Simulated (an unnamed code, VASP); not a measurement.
# Ba2ZnBi2: PBEsol and r²SCAN

The system is a crystal of composition Ba2ZnBi2. A relaxation of cell and atoms at the r²SCAN+rVV10 level (10 atoms, 6×6×2 k mesh) took 2.3 min in the unnamed code, on 4 threads of an Arm Neoverse V1.

Starting cell: 10 atoms, space group P6_3/mmc, edges of 4.973, 4.973 and 19.842 Å, angles of 90°, 90° and 120°, 42.49 Å³ per atom. Relaxation of cell and atoms, run with the unnamed code. Settings: plane waves to 500 eV with PAW; a 6×6×2 k mesh; no spin polarisation. r²SCAN+rVV10 took 2.3 min on 4 threads of an Arm Neoverse V1. Result: relaxed volume 43.77 Å³/atom, no gap.

The cell is the same as at the start above. Single point with forces and stress, computed with VASP 6.6.1. Settings: plane waves to 500 eV with PAW (Ba_sv, Bi_d, Zn); a 6×6×2 k mesh; no spin polarisation; PBEsol. Result: no gap, pressure 0.1 GPa, largest force 0.033 eV/Å.

The r²SCAN+rVV10 run was launched with `dft run input.yaml --threads 4 --pin off --max-ram 4608MiB --backend cpu --events-out ev --progress --plain --runs-dir out`.

Each time is the wall time of a single run on a shared host, where other jobs can slow it. The unnamed code was a development build of December 2026, and later builds may differ in speed. Results belong to these settings; their convergence is not shown here.
